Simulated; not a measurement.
# What B3LYP and PBE0 cost for NaBGeH4

NaBGeH4 (SMILES [BH2][GeH2][Na]) has 7 atoms, and is taken here as neutral and with spin multiplicity 1. A geometry optimisation at the PBE0-D4/def2-TZVP level (135 basis functions) finished in 70 s, on 2 threads of an Intel Xeon Platinum 8488C (Sapphire Rapids). Every run below took under five minutes.

Neighbour distances at the start: Na–Ge 2.65 Å, B–Ge 2.02 Å, Ge–H 1.56 Å, B–H 1.17 Å. Geometry optimisations, computed with an electronic-structure code.

| Method | Basis | Energy (hartree) | Dipole (D) | Wall time | Hardware |
| --- | --- | --- | --- | --- | --- |
| B3LYP | def2-SVP (81 functions) | −2266.25376 | 6.58 | 74 s | 1 thread, Arm Neoverse V2 |
| PBE0-D4 | def2-TZVP (135 functions) | −2266.13679 | 6.86 | 70 s | 2 threads, Intel Xeon Platinum 8488C (Sapphire Rapids) |

No ratio is drawn from the two times, since the runs differ in hardware and settings.

The PBE0-D4/def2-TZVP run was launched with `dft run in.yaml --threads 2 --pin off --events-out ev --progress --plain --max-ram 4352MiB`.

Times are wall-clock times, each measured once on a shared host, where other jobs can slow it. The program was a development build of December 2026, and later builds may differ in speed. Unless noted, its times include a search for a lower state from other starts. The results hold for the settings shown, and need not be converged.
